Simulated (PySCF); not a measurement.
# Timings for C7H10O4Si: PBE and PBE0

C7H10O4Si has 22 atoms, and is taken here as neutral and with spin multiplicity 1. An NMR calculation at the PBE0/pcSseg-1 level (261 basis functions) took 2.5 min in PySCF, on 1 thread of an Arm Neoverse N1.

Neighbour distances include: Si–O 1.62 to 1.63 Å, C–O 1.40 Å, C–C 1.34 to 1.50 Å, O–H 0.95 Å. NMR calculations, computed with PySCF 2.14.0 (with in-house routines). Settings: pcSseg-1 (261 functions); density fitting. Each run used 1 thread of an Arm Neoverse N1.

| Method | Mean C shielding (ppm) | Mean H shielding (ppm) | HOMO–LUMO gap (eV) | Wall time | Notes |
| --- | --- | --- | --- | --- | --- |
| PBE | 60.1 | 26.93 | 3.86 | 2.1 min |  |
| PBE0 | 63.2 | 26.95 | 5.74 | 2.5 min | also field gradients |

No cost ratio is given, since the runs differ in settings.

Each time is the wall time of a single run on a shared host, where other jobs can slow it. Results belong to these settings; their convergence is not shown here.
